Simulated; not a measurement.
# Ru2H at 10 levels of theory: results, times and hardware

Ru2H has 3 atoms, and is taken here with a charge of −1 and with spin multiplicity 5, which need not be its ground state. A run at the RPA@PBE/def2-TZVPD level (89 basis functions) needed 1.6 s, on 4 threads of an Arm Neoverse V2, building on an earlier run. Every run below took under a minute.

Neighbour distances: Ru–Ru 2.13 Å, Ru–H 1.62 Å. Single points, computed with an electronic-structure code. Settings: def2-TZVPD (89 functions); unrestricted; core potential; started from an earlier run. Hardware for each run: 4 threads of an Arm Neoverse V2.

| Method | Energy (hartree) | Correlation energy (hartree) | Wall time | Notes |
| --- | --- | --- | --- | --- |
| PBE-D4 | −190.42952 | – | 1.0 s | no search from other starts |
| B97M-V | −190.33528 | – | 11 s | no search from other starts |
| r²SCAN-D4 | −190.43656 | – | 4.9 s | no search from other starts |
| HF | −188.70546 | – | 0.95 s | no search from other starts |
| BHLYP-D4 | −190.06400 | – | 3.4 s | no search from other starts |
| PBE0-D4 | −190.30748 | – | 4.3 s |  |
| r²SCAN0-D4 | −190.30273 | – | 6.0 s | no search from other starts |
| PBE-QIDH | −190.05702 | – | 3.2 s | no frozen orbitals; no search from other starts |
| MP2 | −189.59079 | −0.88533 | 1.1 s | no frozen orbitals; no search from other starts |
| RPA@PBE | −189.98451 | −1.45117 | 1.6 s | no frozen orbitals; no search from other starts |

No ratio to PBE-D4 is drawn for the higher levels, because of different settings or a start from an earlier run. The highest filled level lies above zero in at least one run, where the extra charge is then held only by the finite basis. ⟨S²⟩ of the unrestricted determinant reaches 7.25, against 6.00 for a pure spin state.

The RPA@PBE run was launched with `dft run in.yaml --threads 4 --pin off --events-out ev --progress --plain --max-ram 3916MiB`.

Times are wall-clock times, each measured once on a shared host, where other jobs can slow it. The program was a development build of December 2026, and later builds may differ in speed. Unless noted, its times include a search for a lower state from other starts. The results hold for the settings shown, and need not be converged.
